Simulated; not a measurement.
The cost of calculations on C14H42O5Si6

C14H42O5Si6 (SMILES C[Si](C)(C)O[Si](C)(C)O[Si](C)(C)O[Si](C)(C)O[Si](C)(C)O[Si](C)(C)C) has 67 atoms, and is taken here as neutral and with spin multiplicity 1. A run at the RPA@PBE/def2-SVP level (584 basis functions) needed 18 s, on one NVIDIA H100 GPU and 2 threads of an AMD EPYC 7R13 (Zen 3), building on an earlier run. Every run below took under a minute.

Neighbour distances: Si–O 1.67 to 1.69 Å, Si–C 1.87 to 1.89 Å, C–H 1.11 Å. Single points, computed with an electronic-structure code. Settings: no search from other starts. Each run used one NVIDIA H100 GPU and 2 threads of an AMD EPYC 7R13 (Zen 3).

Method     Basis                     Energy (hartree)  Correlation energy (hartree)  HOMO–LUMO gap (eV)  Dipole (D)  Wall time  Notes
PBE-D4     def2-SVP (584 functions)  −2669.24902       –                             6.14                –           12 s       density fitting; started from an earlier run
r²SCAN-D4  def2-SVP (584 functions)  −2670.64502       –                             7.00                2.88        16 s       density fitting; started from an earlier run; also forces
HF         6-31G (333 functions)     −2662.47894       –                             15.01               –           9.5 s
B3LYP-D4   6-31G (333 functions)     −2672.18654       –                             7.95                –           12 s
PBE0-D4    def2-SVP (584 functions)  −2669.55868       –                             8.36                2.99        14 s       density fitting; started from an earlier run; also forces
ωB97M-V    def2-SVP (584 functions)  −2670.73803       –                             12.13               –           17 s       density fitting; started from an earlier run
MP2        def2-SVP (584 functions)  −2665.49830       −3.51893                      –                   –           13 s       49 frozen orbitals; started from an earlier run
RPA@PBE    def2-SVP (584 functions)  −2667.55452       −5.79215                      –                   –           18 s       49 frozen orbitals; started from an earlier run

No ratio to PBE-D4/def2-SVP is drawn for the higher levels, because of different settings or a start from an earlier run.

The RPA@PBE/def2-SVP run was launched with:
    dft run in.yaml --threads 2 --pin off --events-out ev --progress --plain --max-ram 32768MiB --backend cuda --devices 0, --max-vram 18GiB

Times are wall-clock times, each measured once on a shared host, where other jobs can slow it. Other jobs may have used the GPU too. The program was a development build of December 2026, and later builds may differ in speed. Results belong to these settings; their convergence is not shown here.
